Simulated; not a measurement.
Timings for C7H4N2: r²SCAN, CCSD(T) and more

C7H4N2 (SMILES C#Cc1c[nH]c(C#C)n1) has 13 atoms, and is taken here as neutral and with spin multiplicity 1. A run at the CCSD(T)/def2-SVP level (146 basis functions) finished in 93 s, on 2 threads of an Arm Neoverse V1. Every run below took under five minutes.

Neighbour distances: C–N 1.32 to 1.38 Å, C–C 1.21 to 1.42 Å, N–H 1.01 Å, C–H 1.07 to 1.09 Å. Single points, computed with an electronic-structure code. Each one ran with 2 threads of an Arm Neoverse V1.

Method   Basis                       Energy (hartree)  Correlation energy (hartree)  Wall time  Notes
MP2      def2-TZVPP (335 functions)  −377.76055        −1.46184                      23 s       9 frozen orbitals
CCSD(T)  def2-SVP (146 functions)    −377.17033        −1.29245                      93 s       9 frozen orbitals

No cost ratio is given, since the runs differ in settings.

Another geometry was used too. Neighbour distances: C–N 1.31 to 1.37 Å, C–C 1.20 to 1.41 Å, N–H 1.01 Å, C–H 1.05 to 1.07 Å. Single point, computed with an electronic-structure code. Settings: def2-SVP (146 functions); no search from other starts. r²SCAN-D4 took 4.2 s on 2 threads of an Arm Neoverse V1. Result: energy −378.01478 hartree, HOMO–LUMO gap 4.17 eV.

The CCSD(T)/def2-SVP run was launched with:
    dft run input.yaml --threads 2 --pin off --max-ram 5220MiB --events-out events.jsonl --progress --plain --runs-dir runs

Times are wall-clock times, each measured once on a host shared with other jobs, which makes it rough. The times of the program are those of a development build of December 2026. Unless noted, its times include a search for a lower state from other starts. Results belong to these settings; their convergence is not shown here.
